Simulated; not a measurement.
# The cost of calculations on C8H24GeO2Si2

C8H24GeO2Si2 (SMILES C[O][Ge]([O]C)([Si](C)(C)C)[Si](C)(C)C) has 37 atoms, and is taken here as neutral and with spin multiplicity 1. A run at the CCSD(T)/def2-TZVPP level (778 basis functions) finished in 28 min, on one NVIDIA H100 GPU and 11 threads of an AMD EPYC 7R13 (Zen 3).

Neighbour distances include: Ge–Si 2.40 Å, Ge–O 1.80 Å, Si–C 1.87 to 1.88 Å, C–O 1.40 Å. Single points, run with an electronic-structure code. Hardware for each run: one NVIDIA H100 GPU and 11 threads of an AMD EPYC 7R13 (Zen 3).

| Method | Basis | Energy (hartree) | Correlation energy (hartree) | HOMO–LUMO gap (eV) | Dipole (D) | Wall time | Notes |
| --- | --- | --- | --- | --- | --- | --- | --- |
| BLYP-D4 | def2-TZVPP (778 functions) | −3125.95619 | – | 4.76 | – | 16 s |  |
| revPBE-D4 | def2-TZVPP (778 functions) | −3125.72625 | – | 4.81 | – | 15 s |  |
| B97M-V | def2-TZVPP (778 functions) | −3125.50419 | – | 5.13 | – | 27 s |  |
| r²SCAN-D4 | def2-TZVPP (778 functions) | −3125.74711 | – | 5.16 | 1.30 | 17 s | also forces |
| HSE06-D4 | def2-TZVPP (778 functions) | −3124.99559 | – | 5.91 | – | 18 s |  |
| PBE0-D4 | def2-TZVPP (778 functions) | −3125.03774 | – | 6.66 | – | 24 s |  |
| r²SCAN0-D4 | def2-TZVPP (778 functions) | −3125.67560 | – | 6.92 | – | 31 s |  |
| PBE-QIDH | def2-TZVPP (778 functions) | −3124.45148 | – | – | – | 26 s | 29 frozen orbitals |
| MP2 | def2-QZVPP (1519 functions) | −3123.08854 | −2.81415 | – | – | 72 s | 29 frozen orbitals |
| CCSD(T) | def2-TZVPP (778 functions) | −3122.82269 | −2.62928 | – | – | 28 min | 29 frozen orbitals |

No ratio to BLYP-D4/def2-TZVPP is drawn for the higher levels, because of different settings or a GPU on a shared host. A busy host probably lengthened several of these runs.

The CCSD(T)/def2-TZVPP run was launched with `dft run in.yaml --threads 11 --pin off --events-out ev --progress --plain --max-ram 174080MiB --backend cuda --devices 0, --max-vram 75GiB`.

Times are wall-clock times, each measured once on a shared host, where other jobs can slow it. The program was a development build of December 2026, and later builds may differ in speed. Unless noted, its times include a search for a lower state from other starts. The results hold for the settings shown, and need not be converged.
